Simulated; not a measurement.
# LuSi: results and run times by method

The system is a crystal of composition LuSi. A run at the r²SCAN level (2 atoms, 10×10×10 k mesh) took 4.9 s, on 2 threads of an Arm Neoverse V2. Every run below took under ten seconds.

Cell: 2 atoms, space group Pm-3m, edges of 3.444 Å, angles of 90°, 20.43 Å³ per atom. Single points with forces and stress, computed with an electronic-structure code. Settings: no spin polarisation. Each one ran with 2 threads of an Arm Neoverse V2.

| Method | Basis | k mesh | Gap (eV) | Pressure (GPa) | Wall time |
| --- | --- | --- | --- | --- | --- |
| PBE | PAW, 420 eV | 6×6×6 | none | 0.0 | 0.70 s |
| r²SCAN | PAW, 500 eV | 10×10×10 | none | −0.3 | 4.9 s |

No cost ratio is given, since the runs differ in settings.

The r²SCAN run was launched with `dft run input.yaml --threads 2 --pin off --max-ram 2662MiB --backend cpu --events-out ev --progress --plain --runs-dir out`.

Times are wall-clock times, each measured once on a host shared with other jobs, which makes it rough. The program was a development build of December 2026, and later builds may differ in speed. The results hold for the settings shown, and need not be converged.
